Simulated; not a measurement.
C3H5B3N4 at 3 levels of theory: results, times and hardware

C3H5B3N4 (SMILES C#CN1BNBNB1C#N) has 15 atoms, and is taken here as neutral and with spin multiplicity 1. A run at the CCSD(T)/def2-SVP level (165 basis functions) finished in 3.2 min, on 2 threads of an Intel Xeon at 2.5 GHz (Skylake/Cascade Lake). Every run below took under five minutes.

Neighbour distances include: C–N 1.16 to 1.36 Å, C–C 1.21 Å, B–N 1.42 to 1.46 Å, B–C 1.55 Å. Single points, run with an electronic-structure code. Each one ran with 2 threads of an Intel Xeon at 2.5 GHz (Skylake/Cascade Lake).

Method   Basis                       Energy (hartree)  Correlation energy (hartree)  Wall time  Notes
MP2      def2-TZVPP (380 functions)  −410.22555        −1.51469                      65 s       10 frozen orbitals
CCSD(T)  def2-SVP (165 functions)    −409.59722        −1.34427                      3.2 min    10 frozen orbitals

No ratio is drawn from the two times, since the runs differ in settings.

Another geometry was used too. Neighbour distances include: C–N 1.15 to 1.35 Å, C–C 1.20 Å, B–N 1.41 to 1.43 Å, B–C 1.53 Å. Single point, run with an electronic-structure code. Settings: def2-SVP (165 functions); no search from other starts. r²SCAN-D4 took 7.5 s on 2 threads of an Intel Xeon at 2.5 GHz (Skylake/Cascade Lake). Result: energy −410.50557 hartree, HOMO–LUMO gap 4.24 eV.

The CCSD(T)/def2-SVP run was launched with:
    dft run input.yaml --threads 2 --pin off --max-ram 5220MiB --events-out events.jsonl --progress --plain --runs-dir runs

Times are wall-clock times, each measured once on a shared host, where other jobs can slow it. The times of the program are those of a development build of December 2026. Unless noted, its times include a search for a lower state from other starts. The results hold for the settings shown, and need not be converged.
